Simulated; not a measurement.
The cost of calculations on ScCuSe2

The system is a crystal of composition ScCuSe2. A relaxation of cell and atoms at the r²SCAN+rVV10 level (8 atoms, 6×6×4 k mesh) needed 3.8 min, on 4 threads of an Arm Neoverse V1. Every run below took under five minutes.

Starting cell: 8 atoms, space group Pmmn, edges of 3.919, 4.930 and 8.248 Å, angles of 90°, 19.92 Å³ per atom. Relaxation of cell and atoms, run with an electronic-structure code. Further output: fields on a grid. Settings: plane waves to 500 eV with PAW; a 6×6×4 k mesh; no spin polarisation. r²SCAN+rVV10 took 3.8 min on 4 threads of an Arm Neoverse V1. Result: relaxed volume 19.85 Å³/atom, gap 0.55 eV.

Starting cell: 8 atoms, space group Pmmn, edges of 3.976, 5.622 and 7.951 Å, angles of 90°, 22.21 Å³ per atom. Relaxation of cell and atoms, computed with an electronic-structure code. Settings: plane waves to 420 eV with PAW; a 6×4×4 k mesh; no spin polarisation. PBEsol took 2.3 min on 4 threads of an Arm Neoverse V1. Result: relaxed volume 19.92 Å³/atom, gap 0.47 eV.

The r²SCAN+rVV10 run was launched with:
    dft run input.yaml --threads 4 --pin off --max-ram 4608MiB --backend cpu --events-out ev --progress --plain --runs-dir out

Each time is the wall time of a single run on a shared host, where other jobs can slow it. The program was a development build of December 2026, and later builds may differ in speed. Gaps are read on the k mesh, which can miss the band edges. The results hold for the settings shown, and need not be converged.
